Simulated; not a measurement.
# Sn9H15 at 3 levels of theory: results, times and hardware

Sn9H15 has 24 atoms, and is taken here with a charge of −1 and with spin multiplicity 3, which need not be its ground state. A run at the PBE0-D4/def2-TZVP level (540 basis functions) needed 19 s, on one NVIDIA H100 GPU and 2 threads of an AMD EPYC 7R13 (Zen 3). Every run below took under a minute.

Neighbour distances: Sn–Sn 2.81 to 2.84 Å, Sn–H 1.73 to 1.75 Å. Single points, run with an electronic-structure code. Settings: def2-TZVP (540 functions); unrestricted; no search from other starts; density fitting; core potential. Hardware for each run: one NVIDIA H100 GPU and 2 threads of an AMD EPYC 7R13 (Zen 3).
- PBE-D4 (started from an earlier run): 19 s; energy −1937.84974 hartree
- B97M-V (started from an earlier run): 30 s; energy −1937.86338 hartree
- PBE0-D4: 19 s; energy −1937.94287 hartree

No ratio to PBE-D4 is drawn for B97M-V or PBE0-D4, because of different settings or a start from an earlier run. The highest filled level lies above zero in at least one run, where the extra charge is then held only by the finite basis. A busy host probably lengthened the run of PBE-D4.

The PBE0-D4 run was launched with `dft run in.yaml --threads 2 --pin off --events-out ev --progress --plain --max-ram 32768MiB --backend cuda --devices 0, --max-vram 18GiB`.

Each time is the wall time of a single run on a host shared with other jobs, which makes it rough. Other jobs may have used the GPU too. The program was a development build of December 2026, and later builds may differ in speed. Results belong to these settings; their convergence is not shown here.
